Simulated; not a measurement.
# How long does r²SCAN take for C2H2GeSi?

C2H2GeSi (SMILES [CH]1=[C]2[Si][GeH]12) has 6 atoms, and is taken here as neutral and with spin multiplicity 1. A run at the r²SCAN-D4/def2-SVP level (88 basis functions) finished in 2.6 s, on 2 threads of an Intel Xeon at 2.5 GHz (Skylake/Cascade Lake).

Neighbour distances include: Ge–Si 2.54 Å, Ge–C 2.15 to 2.39 Å, Si–C 1.85 Å, C–C 1.26 Å. Single points, run with an electronic-structure code. Each one ran with 2 threads of an Intel Xeon at 2.5 GHz (Skylake/Cascade Lake).

| Method | Basis | Energy (hartree) | Wall time | Notes |
| --- | --- | --- | --- | --- |
| r²SCAN-D4 | def2-SVP (88 functions) | −2443.28697 | 2.6 s | no search from other starts |
| HF | STO-3G (39 functions) | −2413.12953 | 0.59 s |  |

No cost ratio is given, since the runs differ in settings.

The r²SCAN-D4/def2-SVP run was launched with `dft run input.yaml --threads 2 --pin off --max-ram 4350MiB --events-out events.jsonl --progress --plain --runs-dir runs`.

Each time is the wall time of a single run on a shared host, where other jobs can slow it. The program was a development build of December 2026, and later builds may differ in speed. Unless noted, its times include a search for a lower state from other starts. The results hold for the settings shown, and need not be converged.
